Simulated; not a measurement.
# Timings for K4V2O7: PBE, HSE06 and more

The system is a crystal of composition K4V2O7. A run at the HSE06 level (13 atoms, 4×4×2 k mesh) finished in 53 s, on one NVIDIA H100 GPU and 2 threads of an AMD EPYC 7R13 (Zen 3). Every run below took under five minutes.

Cell: 13 atoms, space group C2/m, edges of 6.022, 6.022 and 7.208 Å, angles of 100.4°, 100.4° and 61.9°, 17.35 Å³ per atom. Single points with forces, stress and bands on a path, computed with an electronic-structure code. Settings: no spin polarisation. Each one ran with one NVIDIA H100 GPU and 2 threads of an AMD EPYC 7R13 (Zen 3).
- PBE (plane waves to 420 eV with PAW; 6×6×4 mesh): 7.6 s; gap 3.50 eV, pressure 2.8 GPa, largest force 0.432 eV/Å
- r²SCAN (plane waves to 500 eV with PAW; 6×6×4 mesh): 4.8 s; gap 3.87 eV, pressure 0.0 GPa, largest force 0.002 eV/Å
- HSE06 (plane waves to 420 eV with PAW; 4×4×2 mesh): 53 s; gap 5.07 eV, pressure −0.8 GPa, largest force 0.665 eV/Å
- PBE0 (plane waves to 420 eV with PAW; 4×4×2 mesh): 1.7 min; gap 5.84 eV, pressure −0.8 GPa, largest force 0.671 eV/Å

No ratio to PBE is drawn for r²SCAN, HSE06 or PBE0, since the runs differ in settings.

Starting cell: 13 atoms, space group C2/m, edges of 6.103, 6.103 and 7.344 Å, angles of 99.8°, 99.8° and 62.4°, 18.27 Å³ per atom. Relaxation of cell and atoms, computed with an electronic-structure code. Settings: plane waves to 500 eV with PAW; a 4×4×4 k mesh; no spin polarisation. r²SCAN took 35 s on one NVIDIA H100 GPU and 2 threads of an AMD EPYC 7R13 (Zen 3). Result: relaxed volume 17.35 Å³/atom, gap 3.87 eV.

Times are wall-clock times, each measured once on a shared host, where other jobs can slow it. Other jobs may have used the GPU too. The times of the program are those of a development build of December 2026. Gaps are read on the k mesh, which can miss the band edges. Results belong to these settings; their convergence is not shown here.
